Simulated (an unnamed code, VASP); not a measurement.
# Mo4Sb6Te8: results and run times by method

The system is an interface cell of composition Mo4Sb6Te8. A run at the r²SCAN+rVV10 level (18 atoms, 6×6×1 k mesh) finished in 2.6 h in VASP, with 1 MPI rank on an AMD EPYC (Zen 5).

Cell: 18 atoms, edges of 6.938, 6.938 and 23.470 Å, angles of 90°, 90° and 120°. Single point with forces and fields on a grid, run with the unnamed code. Settings: plane waves to 420 eV with fully relativistic PAW; a 6×6×1 k mesh; noncollinear spin; PBEsol+SOC. Result: gap 0.44 eV, largest force 0.081 eV/Å.

Another structure of this composition: 18 atoms, edges of 7.065, 7.065 and 23.470 Å, angles of 90°, 90° and 120°. Single point with forces and stress, computed with VASP 6.6.1. Settings: plane waves to 440 eV with PAW (Mo_sv, Sb, Te); a 6×6×1 k mesh; no spin polarisation. r²SCAN+rVV10 took 2.6 h with 1 MPI rank on an AMD EPYC (Zen 5). Result: gap 1.18 eV, largest force 0.142 eV/Å.

The time of r²SCAN+rVV10 includes a first step with PBE, which took 41 min.

Each step of the r²SCAN+rVV10 run was launched with `mpirun -np 1 vasp_std > vasp.out`.

Times are wall-clock times, each measured once on a host shared with other jobs, which makes it rough. Gaps lie between the cell's highest filled and lowest empty level on the k mesh. The results hold for the settings shown, and need not be converged.
